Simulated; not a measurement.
# The cost of calculations on C2H28Sn13

C2H28Sn13 has 43 atoms, and is taken here as neutral and with spin multiplicity 1. A run at the RPA@PBE/def2-SVP level (506 basis functions) needed 12 s, on one NVIDIA H100 GPU and 2 threads of an AMD EPYC 7R13 (Zen 3), building on an earlier run. Every run below took under a minute.

Neighbour distances: Sn–Sn 2.81 to 2.82 Å, Sn–C 2.19 Å, Sn–H 1.73 to 1.74 Å, C–H 1.11 Å. Single points, run with an electronic-structure code. Settings: no search from other starts. Each run used one NVIDIA H100 GPU and 2 threads of an AMD EPYC 7R13 (Zen 3).
- PBE-D4 (def2-SVP, 506 functions; density fitting; core potential; started from an earlier run): 4.1 s; energy −2878.81668 hartree, HOMO–LUMO gap 3.36 eV
- r²SCAN-D4 (def2-SVP, 506 functions; density fitting; core potential; started from an earlier run; also forces): 6.5 s; energy −2879.96827 hartree, HOMO–LUMO gap 3.74 eV, dipole 1.84 D
- HF (STO-3G, 389 functions): 9.5 s; energy −77614.71220 hartree, HOMO–LUMO gap 13.63 eV
- PBE0-D4 (def2-SVP, 506 functions; density fitting; core potential; started from an earlier run; also forces): 6.5 s; energy −2879.00268 hartree, HOMO–LUMO gap 4.92 eV, dipole 1.78 D
- MP2 (def2-SVP, 506 functions; 54 frozen orbitals; core potential; started from an earlier run): 9.0 s; energy −2867.34405 hartree, correlation energy −1.77754 hartree
- RPA@PBE (def2-SVP, 506 functions; 54 frozen orbitals; core potential; started from an earlier run): 12 s; energy −2868.55528 hartree, correlation energy −3.23828 hartree

No ratio to PBE-D4/def2-SVP is drawn for the higher levels, since the runs differ in settings.

The RPA@PBE/def2-SVP run was launched with `dft run in.yaml --threads 2 --pin off --events-out ev --progress --plain --max-ram 22528MiB --backend cuda --devices 0, --max-vram 18GiB`.

Each time is the wall time of a single run on a shared host, where other jobs can slow it. Other jobs may have used the GPU too. The times of the program are those of a development build of December 2026. Results belong to these settings; their convergence is not shown here.
